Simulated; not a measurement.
# What PBE and CCSD(T) cost for CH4BO

CH4BO has 7 atoms, and is taken here with a charge of +1 and with spin multiplicity 1. A run at the CCSD(T)/def2-TZVPP level (149 basis functions) finished in 18 s, on 2 threads of an Arm Neoverse V1. Every run below took under a minute.

Neighbour distances include: C–O 1.45 Å, B–C 1.40 Å, O–H 0.97 Å, C–H 1.08 Å. Single points, run with an electronic-structure code. Settings: def2-TZVPP (149 functions). Each one ran with 2 threads of an Arm Neoverse V1.
- PBE-D4: 1.4 s; energy −140.05564 hartree
- r²SCAN-D4: 2.9 s; energy −140.14933 hartree
- B3LYP-D4: 1.9 s; energy −140.24718 hartree
- PBE0-D4: 2.3 s; energy −140.06719 hartree, HOMO–LUMO gap 4.95 eV
- ωB97M-V: 5.5 s; energy −140.17645 hartree
- CCSD(T) (3 frozen orbitals): 18 s; energy −139.94771 hartree, correlation energy −0.52370 hartree

At the same numerical settings on the same kind of machine, r²SCAN-D4 took about 2.1 times as long as PBE-D4, ωB97M-V about 3.9 times and CCSD(T) about 13 times.

The CCSD(T) run was launched with `dft run in.yaml --threads 2 --pin off --events-out ev --progress --plain --max-ram 4352MiB`.

Each time is the wall time of a single run on a shared host, where other jobs can slow it. The times of the program are those of a development build of December 2026. Unless noted, its times include a search for a lower state from other starts. The results hold for the settings shown, and need not be converged.
